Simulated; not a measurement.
# LiBSiH4: results and run times by method

LiBSiH4 (SMILES [Li][BH][SiH3]) has 7 atoms, and is taken here as neutral and with spin multiplicity 1. A run at the CCSD(T)/def2-TZVPP level (148 basis functions) needed 12 s, on 2 threads of an Arm Neoverse V1.

Neighbour distances: B–Si 2.01 Å, Li–B 2.18 Å, Si–H 1.50 Å, B–H 1.21 Å. Single points, run with an electronic-structure code. Settings: def2-TZVPP (148 functions). Each run used 2 threads of an Arm Neoverse V1.
- PBE-D4: 1.6 s; energy −323.97119 hartree
- r²SCAN-D4: 3.5 s; energy −324.14078 hartree
- B3LYP-D4: 2.0 s; energy −324.24271 hartree
- PBE0-D4: 2.0 s; energy −324.01463 hartree, HOMO–LUMO gap 3.39 eV
- ωB97M-V: 7.0 s; energy −324.13859 hartree
- CCSD(T) (6 frozen orbitals): 12 s; energy −323.65853 hartree, correlation energy −0.32829 hartree

At the same numerical settings on the same kind of machine, r²SCAN-D4 took about 2.2 times as long as PBE-D4, ωB97M-V about 4.5 times and CCSD(T) about 7.7 times.

The CCSD(T) run was launched with `dft run in.yaml --threads 2 --pin off --events-out ev --progress --plain --max-ram 4352MiB`.

Times are wall-clock times, each measured once on a shared host, where other jobs can slow it. The times of the program are those of a development build of December 2026. Unless noted, its times include a search for a lower state from other starts. The results hold for the settings shown, and need not be converged.
